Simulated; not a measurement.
# C6H8O at 4 levels of theory: results, times and hardware

C6H8O (SMILES C#CC1COC1C) has 15 atoms, and is taken here as neutral and with spin multiplicity 1. A run at the CCSD(T)/def2-SVP level (138 basis functions) needed 77 s, on 2 threads of an Intel Xeon at 2.5 GHz (Skylake/Cascade Lake).

Neighbour distances: C–O 1.43 to 1.44 Å, C–C 1.21 to 1.56 Å, C–H 1.07 to 1.11 Å. Single points, computed with an electronic-structure code. Each one ran with 2 threads of an Intel Xeon at 2.5 GHz (Skylake/Cascade Lake).
- PBE0 (def2-SVPD, 207 functions; also forces): 17 s; energy −307.99829 hartree, HOMO–LUMO gap 8.04 eV, dipole 1.28 D
- MP2 (def2-TZVPP, 329 functions; 7 frozen orbitals): 42 s; energy −307.94710 hartree, correlation energy −1.20692 hartree
- CCSD(T) (def2-SVP, 138 functions; 7 frozen orbitals): 77 s; energy −307.47174 hartree, correlation energy −1.07883 hartree

No ratio to PBE0/def2-SVPD is drawn for MP2/def2-TZVPP or CCSD(T)/def2-SVP, since the runs differ in settings.

Another geometry was used too. Neighbour distances: C–O 1.43 to 1.44 Å, C–C 1.20 to 1.55 Å, C–H 1.05 to 1.10 Å. Single point, computed with an electronic-structure code. Settings: def2-SVP (138 functions); no search from other starts. r²SCAN-D4 took 5.7 s on 2 threads of an Intel Xeon at 2.5 GHz (Skylake/Cascade Lake). Result: energy −308.15305 hartree, HOMO–LUMO gap 6.23 eV.

The CCSD(T)/def2-SVP run was launched with `dft run input.yaml --threads 2 --pin off --max-ram 5220MiB --events-out events.jsonl --progress --plain --runs-dir runs`.

Times are wall-clock times, each measured once on a host shared with other jobs, which makes it rough. The program was a development build of December 2026, and later builds may differ in speed. Unless noted, its times include a search for a lower state from other starts. Results belong to these settings; their convergence is not shown here.
